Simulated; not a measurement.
# BSiH5: results and run times by method

BSiH5 (SMILES [BH3-][SiH2+]) has 7 atoms, and is taken here as neutral and with spin multiplicity 1. A run at the r²SCAN-D4/def2-SVP level (57 basis functions) took 2.3 s, on 1 thread of an Intel Xeon at 2.5 GHz (Skylake/Cascade Lake). Every run below took under ten seconds.

Neighbour distances: B–Si 1.94 Å, Si–H 1.48 Å, B–H 1.20 Å. Single points, run with an electronic-structure code. Each run used 1 thread of an Intel Xeon at 2.5 GHz (Skylake/Cascade Lake).
- r²SCAN-D4 (def2-SVP, 57 functions; no search from other starts): 2.3 s; energy −317.09828 hartree
- HF (STO-3G, 19 functions): 0.37 s; energy −312.79488 hartree

No cost ratio is given, since the runs differ in settings.

The r²SCAN-D4/def2-SVP run was launched with `dft run input.yaml --threads 1 --pin off --max-ram 2610MiB --events-out events.jsonl --progress --plain --runs-dir runs`.

Each time is the wall time of a single run on a shared host, where other jobs can slow it. The program was a development build of December 2026, and later builds may differ in speed. Unless noted, its times include a search for a lower state from other starts. The results hold for the settings shown, and need not be converged.
